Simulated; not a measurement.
# Timings for Ti6B12Si: LDA, r²SCAN and more

The system is a supercell of composition Ti6B12Si. A run at the r²SCAN level (19 atoms, 4×4×3 k mesh) needed 4.9 s, on 4 threads of an AMD EPYC 9R45 (Zen 5). Every run below took under ten seconds.

Cell: 19 atoms, edges of 5.251, 5.251 and 6.448 Å, angles of 90°, 90° and 120°, 8.10 Å³ per atom. Single points with forces, computed with an electronic-structure code. Settings: a 4×4×3 k mesh; no spin polarisation. Each run used 4 threads of an AMD EPYC 9R45 (Zen 5).

| Method | Basis | Gap (eV) | Largest force (eV/Å) | Wall time |
| --- | --- | --- | --- | --- |
| LDA | PAW (an earlier set), 420 eV | none | 0.050 | 2.8 s |
| PBEsol | PAW (an earlier set), 420 eV | none | 0.060 | 2.8 s |
| r²SCAN | PAW (an earlier set), 500 eV | none | 0.179 | 4.9 s |

No ratio to LDA is drawn for r²SCAN, since the runs differ in settings.

The r²SCAN run was launched with `dft run input.yaml --threads 4 --pin off --max-ram 9420MiB --backend cpu --events-out ev --progress --plain --runs-dir out`.

Each time is the wall time of a single run on a host shared with other jobs, which makes it rough. The times of the program are those of a development build of December 2026. The results hold for the settings shown, and need not be converged.
